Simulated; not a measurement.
# How long does CCSDT(Q) take for GeSiPH?

GeSiPH has 4 atoms, and is taken here as neutral and with spin multiplicity 5, which need not be its ground state. A run at the CCSDT(Q)/cc-pVDZ level (68 basis functions) needed 9.5 min, on 1 thread of an Intel Xeon at 2.5 GHz. Every run below took under ten minutes.

Neighbour distances: Ge–P 2.18 Å, Si–P 2.09 Å, Ge–H 1.56 Å. Single points, computed with an electronic-structure code. Settings: unrestricted. Each one ran with 1 thread of an Intel Xeon at 2.5 GHz.

| Method | Basis | Energy (hartree) | Correlation energy (hartree) | Wall time | Notes |
| --- | --- | --- | --- | --- | --- |
| PBE | cc-pVDZ (68 functions) | −2707.62852 | – | 41 s |  |
| r²SCAN | cc-pVDZ (68 functions) | −2708.18432 | – | 81 s |  |
| HF | cc-pVDZ (68 functions) | −2705.44779 | – | 40 s |  |
| B3LYP | cc-pVDZ (68 functions) | −2708.31680 | – | 27 s |  |
| HSE06 | cc-pVDZ (68 functions) | −2707.72008 | – | 28 s |  |
| PBE0 | cc-pVDZ (68 functions) | −2707.73158 | – | 21 s |  |
| B2PLYP | cc-pVDZ (68 functions) | −2707.55934 | – | 27 s | 24 frozen orbitals |
| MP2 | 6-31G* (75 functions) | −2705.35460 | −0.19828 | 51 s | 24 frozen orbitals |
| RPA@PBE | cc-pVDZ (68 functions) | −2705.84934 | −0.45410 | 60 s | 24 frozen orbitals |
| CCSDT(Q) | cc-pVDZ (68 functions) | −2705.73302 | −0.28522 | 9.5 min | 24 frozen orbitals |

No ratio to PBE/cc-pVDZ is drawn for the higher levels, because of different settings or searches for a lower state. ⟨S²⟩ of the unrestricted determinant reaches 6.39, against 6.00 for a pure spin state. The T1 diagnostic reaches 0.074, so coupled cluster is less dependable here than usual. A busy host probably lengthened several of these runs.

The CCSDT(Q)/cc-pVDZ run was launched with `dft run in.yaml --threads 1 --pin off --events-out ev --progress --plain --max-ram 2393MiB`.

Each time is the wall time of a single run on a host shared with other jobs, which makes it rough. The program was a development build of December 2026, and later builds may differ in speed. Unless noted, its times include a search for a lower state from other starts. The results hold for the settings shown, and need not be converged.
